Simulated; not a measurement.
# Timings for LiNH: PBE, CCSD(T) and more

LiNH has 3 atoms, and is taken here as neutral and with spin multiplicity 4, which need not be its ground state. A run at the CCSD(T)/def2-QZVPP level (122 basis functions) took 5.5 s, on 4 threads of an Arm Neoverse V1. Every run below took under a minute.

Neighbour distances: Li–N 2.11 Å, N–H 1.04 Å. The geometry need not be a minimum. Single points, computed with an electronic-structure code.

| Method | Basis | Energy (hartree) | Correlation energy (hartree) | Wall time | Hardware | Notes |
| --- | --- | --- | --- | --- | --- | --- |
| PBE | 6-31G (20 functions) | −62.60762 | – | 0.42 s | 1 thread, Arm Neoverse V2 | unrestricted |
| r²SCAN | 6-31G (20 functions) | −62.66587 | – | 0.96 s | 1 thread, Arm Neoverse V2 | unrestricted |
| HF | 6-31G (20 functions) | −62.38438 | – | 0.12 s | 1 thread, Arm Neoverse V2 | unrestricted |
| HSE06 | 6-31G (20 functions) | −62.61660 | – | 0.54 s | 1 thread, Arm Neoverse V2 | unrestricted |
| PBE0 | 6-31G (20 functions) | −62.62052 | – | 0.42 s | 1 thread, Arm Neoverse V2 | unrestricted |
| ωB97M-V | 6-31G (20 functions) | −62.66287 | – | 2.3 s | 1 thread, Arm Neoverse V2 | unrestricted |
| B2PLYP | 6-31G (20 functions) | −62.61805 | – | 0.51 s | 1 thread, Arm Neoverse V2 | 2 frozen orbitals; unrestricted |
| RPA@PBE | 6-31G (20 functions) | −62.51414 | −0.13721 | 0.57 s | 1 thread, Arm Neoverse V2 | 2 frozen orbitals; unrestricted |
| MRCISD+Q(5,5) | 6-31G (20 functions) | −62.45579 | – | 0.45 s | 1 thread, Arm Neoverse V2 | frozen core; restricted open-shell |
| CCSD(T) | 6-31G (20 functions) | −62.45580 | −0.07142 | 0.45 s | 1 thread, Arm Neoverse V2 | 2 frozen orbitals; unrestricted |
| CCSD(T) | def2-QZVPP (122 functions) | −62.59565 | −0.17061 | 5.5 s | 4 threads, Arm Neoverse V1 | 2 frozen orbitals; unrestricted |
| CCSDT | 6-31G (20 functions) | −62.48558 | −0.07292 | 2.7 s | 1 thread, Arm Neoverse N1 | no frozen orbitals; unrestricted; scalar-relativistic |
| CCSDT(Q) | 6-31G (20 functions) | −62.45607 | −0.07169 | 1.6 s | 1 thread, Arm Neoverse V2 | 2 frozen orbitals; unrestricted |
| CCSDTQ | 6-31G (20 functions) | −62.45608 | −0.07170 | 10 s | 1 thread, Arm Neoverse V2 | 2 frozen orbitals; unrestricted |
| full CI | 6-31G (20 functions) | −62.45604 | – | 3.3 s | 1 thread, Arm Neoverse V2 | 2 frozen orbitals; restricted open-shell |

No ratio to PBE/6-31G is drawn for the higher levels, because of different hardware or settings or searches for a lower state. CCSDTQ/6-31G lies 0.28 millihartree below CCSD(T)/6-31G.

Another geometry was used too. Neighbour distances: Li–N 2.11 Å, N–H 0.85 Å. The geometry need not be a minimum. Single points, computed with an electronic-structure code. Settings: unrestricted. Hardware for each run: 1 thread of an Arm Neoverse V2.

| Method | Basis | Energy (hartree) | Correlation energy (hartree) | Wall time | Notes |
| --- | --- | --- | --- | --- | --- |
| PBE | 6-31G (20 functions) | −62.56142 | – | 0.42 s |  |
| MP2 | aug-cc-pVDZ (55 functions) | −62.48020 | −0.10681 | 0.27 s | 2 frozen orbitals |

No ratio is drawn from the two times, since the runs differ in settings.

The CCSD(T)/def2-QZVPP run was launched with `dft run in.yaml --threads 4 --pin off --events-out ev --progress --plain --max-ram 9574MiB`.

Times are wall-clock times, each measured once on a host shared with other jobs, which makes it rough. The times of the program are those of a development build of December 2026. Unless noted, its times include a search for a lower state from other starts. The results hold for the settings shown, and need not be converged.
